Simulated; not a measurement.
# How long does G₀W₀@HSE06 take for Sr2SnO4?

The system is a crystal of composition Sr2SnO4. A run at the G₀W₀@HSE06 level (7 atoms, 4×4×4 k mesh) needed 55 s, on one NVIDIA H100 GPU and 2 threads of an AMD EPYC 7R13 (Zen 3). Every run below took under five minutes.

Cell: 7 atoms, space group I4/mmm, edges of 6.885 Å, angles of 145.9°, 145.9° and 49°, 14.59 Å³ per atom. Single points, run with an electronic-structure code. Settings: no spin polarisation.

| Method | Basis | k mesh | Gap (eV) | Pressure (GPa) | Largest force (eV/Å) | Wall time | Hardware | Notes |
| --- | --- | --- | --- | --- | --- | --- | --- | --- |
| PBE | PAW, 420 eV | 6×6×6 | 3.35 | 11.1 | 3.824 | 2.1 s | 4 threads, Arm Neoverse V1 | also forces and stress |
| r²SCAN | PAW, 500 eV | 6×6×6 | 4.01 | 7.2 | 3.551 | 14 s | 1 thread, Arm Neoverse V2 | also forces and stress |
| HSE06 | PAW, 420 eV | 6×6×6 | 4.91 | 6.6 | 3.450 | 1.9 min | 1 × NVIDIA H100 + 2 threads, AMD EPYC 7R13 (Zen 3) | also forces, stress, bands on a path and fields on a grid |
| PBE0 | PAW, 420 eV | 6×6×6 | 5.63 | 6.6 | 3.456 | 90 s | 1 × NVIDIA H100 + 2 threads, AMD EPYC 7R13 (Zen 3) | also forces, stress and bands on a path |
| G₀W₀@HSE06 | PAW, 420 eV | 4×4×4 | 5.52 | – | – | 55 s | 1 × NVIDIA H100 + 2 threads, AMD EPYC 7R13 (Zen 3) | 231 empty bands; screening to 100 eV; contour deformation |
| G₀W₀@PBEsol | PAW, 420 eV | 4×4×4 | 4.97 | – | – | 30 s | 1 × NVIDIA H100 + 2 threads, AMD EPYC 7R13 (Zen 3) | 513 empty bands; screening to 170 eV; contour deformation |

No ratio to PBE is drawn for the higher levels, since the runs differ in hardware and settings. From PBE to HSE06 the gap goes from 3.35 to 4.91 eV. The 5.52 eV of G₀W₀@HSE06 is a quasiparticle gap; its starting point has 4.91 eV. The forces show that the atoms are well away from equilibrium.

Starting cell: 7 atoms, space group I4/mmm, edges of 6.970 Å, angles of 145.7°, 145.7° and 49.3°, 15.31 Å³ per atom. Relaxations of cell and atoms, run with an electronic-structure code. Settings: an 8×8×8 k mesh; no spin polarisation.

| Method | Basis | Relaxed volume (Å³/atom) | Gap (eV) | Wall time | Hardware | Notes |
| --- | --- | --- | --- | --- | --- | --- |
| LDA | PAW, 420 eV | 14.27 | 3.12 | 68 s | 4 threads, Intel Xeon Platinum 8259CL (Cascade Lake) | also fields on a grid |
| r²SCAN | PAW, 500 eV | 14.84 | 3.58 | 58 s | 2 threads, AMD EPYC 7R13 (Zen 3) |  |

No ratio is drawn from the two times, since the runs differ in hardware and settings.

The r²SCAN (relaxation) run was launched with `dft run input.yaml --threads 2 --pin off --max-ram 29491MiB --backend cpu --events-out ev --progress --plain --runs-dir out`.

Times are wall-clock times, each measured once on a shared host, where other jobs can slow it. Other jobs may have used the GPU too. The times of the program are those of a development build of December 2026. Gaps are read on the k mesh, which can miss the band edges. Results belong to these settings; their convergence is not shown here.
